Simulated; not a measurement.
# Timings for C5H6O3S: r²SCAN, CCSD(T) and more

C5H6O3S (SMILES O=S1(=O)C=CC=C(O)C1) has 15 atoms, and is taken here as neutral and with spin multiplicity 1. A run at the CCSD(T)/def2-SVP level (160 basis functions) took 2.3 min, on 2 threads of an Intel Xeon at 2.7 GHz. Every run below took under five minutes.

Neighbour distances include: S–O 1.46 Å, C–S 1.76 to 1.81 Å, C–O 1.34 Å, C–C 1.35 to 1.50 Å. Single points, computed with an electronic-structure code. Each one ran with 2 threads of an Intel Xeon at 2.7 GHz.
- MP2 (def2-TZVPP, 374 functions; 13 frozen orbitals): 49 s; energy −816.74563 hartree, correlation energy −1.69306 hartree
- CCSD(T) (def2-SVP, 160 functions; 13 frozen orbitals): 2.3 min; energy −815.80840 hartree, correlation energy −1.44752 hartree

No cost ratio is given, since the runs differ in settings.

Another geometry was used too. Neighbour distances include: S–O 1.44 Å, C–S 1.78 to 1.83 Å, C–O 1.35 Å, C–C 1.33 to 1.49 Å. Single point, run with an electronic-structure code. Settings: def2-SVP (160 functions); no search from other starts. r²SCAN-D4 took 5.4 s on 2 threads of an Intel Xeon at 2.7 GHz. Result: energy −817.21482 hartree, HOMO–LUMO gap 3.39 eV.

The CCSD(T)/def2-SVP run was launched with `dft run input.yaml --threads 2 --pin off --max-ram 5220MiB --events-out events.jsonl --progress --plain --runs-dir runs`.

Times are wall-clock times, each measured once on a shared host, where other jobs can slow it. The times of the program are those of a development build of December 2026. Unless noted, its times include a search for a lower state from other starts. Results belong to these settings; their convergence is not shown here.
